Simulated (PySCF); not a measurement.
# PbCl2 at 6 levels of theory: results, times and hardware

PbCl2 has 3 atoms, and is taken here with a charge of +2 and with spin multiplicity 1. A run at the B3LYP level (62 basis functions) took 2.1 s in PySCF, on 2 threads of an Intel Xeon Platinum 8259CL (Cascade Lake), building on an earlier run.

Neighbour distances: Pb–Cl 2.33 Å. Single points with forces, run with PySCF 2.14.0. Settings: Pb def2-SVP with ECP60, Cl def2-SVP (62 functions); density fitting; started from an earlier run.

| Method | Energy (hartree) | HOMO–LUMO gap (eV) | Wall time | Hardware |
| --- | --- | --- | --- | --- |
| PBE | −1111.79747 | 1.40 | 2.5 s | 2 threads, Intel Xeon Platinum 8259CL (Cascade Lake) |
| revPBE | −1112.05579 | 1.42 | 1.1 s | 2 threads, Arm Neoverse V2 |
| TPSS | −1112.12796 | 1.58 | 1.5 s | 2 threads, Arm Neoverse V2 |
| r²SCAN | −1112.16108 | 1.74 | 1.4 s | 2 threads, Arm Neoverse V2 |
| B3LYP | −1112.22535 | 3.11 | 2.1 s | 2 threads, Intel Xeon Platinum 8259CL (Cascade Lake) |
| CAM-B3LYP | −1112.11204 | 5.96 | 1.5 s | 2 threads, Arm Neoverse V2 |

No ratio to PBE is drawn for the higher levels, because of different hardware or a start from an earlier run.

The B3LYP run was launched with `OMP_NUM_THREADS=2 python run.py`.

Each time is the wall time of a single run on a shared host, where other jobs can slow it. The results hold for the settings shown, and need not be converged.
